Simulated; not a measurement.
The cost of calculations on CH2BLi

CH2BLi has 5 atoms, and is taken here as neutral and with spin multiplicity 1. A run at the CCSD(T)/def2-TZVPP level (109 basis functions) needed 1.9 s, on 2 threads of an Arm Neoverse V2.

Neighbour distances include: B–C 1.33 Å, Li–C 1.98 Å, Li–B 2.27 Å, C–H 1.07 Å. Single points, run with an electronic-structure code. Settings: def2-TZVPP (109 functions). Hardware for each run: 2 threads of an Arm Neoverse V2.

Method     Energy (hartree)  Correlation energy (hartree)  HOMO–LUMO gap (eV)  Wall time  Notes
PBE-D4     −71.52141         –                             –                   0.60 s
r²SCAN-D4  −71.59265         –                             –                   1.3 s
B3LYP-D4   −71.66135         –                             –                   0.65 s
PBE0-D4    −71.53336         –                             4.31                0.60 s
ωB97M-V    −71.60139         –                             –                   2.7 s
CCSD(T)    −71.46743         −0.34605                      –                   1.9 s      2 frozen orbitals

At the same numerical settings on the same kind of machine, ωB97M-V took about 2.1 times as long as r²SCAN-D4, and CCSD(T) about 1.5 times. No ratio to r²SCAN-D4 is drawn for B3LYP-D4 or PBE0-D4, because of a very short run.

The CCSD(T) run was launched with:
    dft run in.yaml --threads 2 --pin off --events-out ev --progress --plain --max-ram 4352MiB

Times are wall-clock times, each measured once on a host shared with other jobs, which makes it rough. The times of the program are those of a development build of December 2026. Unless noted, its times include a search for a lower state from other starts. The results hold for the settings shown, and need not be converged.
